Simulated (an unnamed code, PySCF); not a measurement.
# Timings for C4H12GeO: r²SCAN and more

C4H12GeO (SMILES C[O][GeH2][CH](C)C) has 18 atoms, and is taken here as neutral and with spin multiplicity 1.

Neighbour distances include: Ge–O 1.77 Å, Ge–C 2.01 Å, C–O 1.41 Å, C–C 1.52 Å. Single points, computed with the unnamed code. Hardware for each run: 4 threads of an Intel Xeon 6975P-C (Granite Rapids).

| Method | Basis | Energy (hartree) | Wall time | Notes |
| --- | --- | --- | --- | --- |
| r²SCAN-D4 | def2-SVP (162 functions) | −2311.29413 | 1.2 s | no search from other starts |
| HF | STO-3G (55 functions) | −2282.24595 | 0.26 s |  |

No ratio is drawn from the two times, since the runs differ in settings.

Another geometry was used too. Neighbour distances include: Ge–O 1.77 Å, Ge–C 2.00 Å, C–O 1.41 Å, C–C 1.52 Å. TDDFT calculation with polarisability, run with PySCF 2.14.0 (with in-house routines). Settings: def2-SVPD (237 functions); density fitting; PBE0 (6 singlets and 2 triplets). Result: lowest singlet excitation 6.54 eV, HOMO–LUMO gap 7.96 eV.

The r²SCAN-D4/def2-SVP run was launched with `dft run input.yaml --threads 4 --pin off --max-ram 7830MiB --events-out events.jsonl --progress --plain --runs-dir runs`.

Each time is the wall time of a single run on a host shared with other jobs, which makes it rough. The times of the unnamed code are those of a development build of December 2026. Unless noted, its times include a search for a lower state from other starts. Results belong to these settings; their convergence is not shown here.
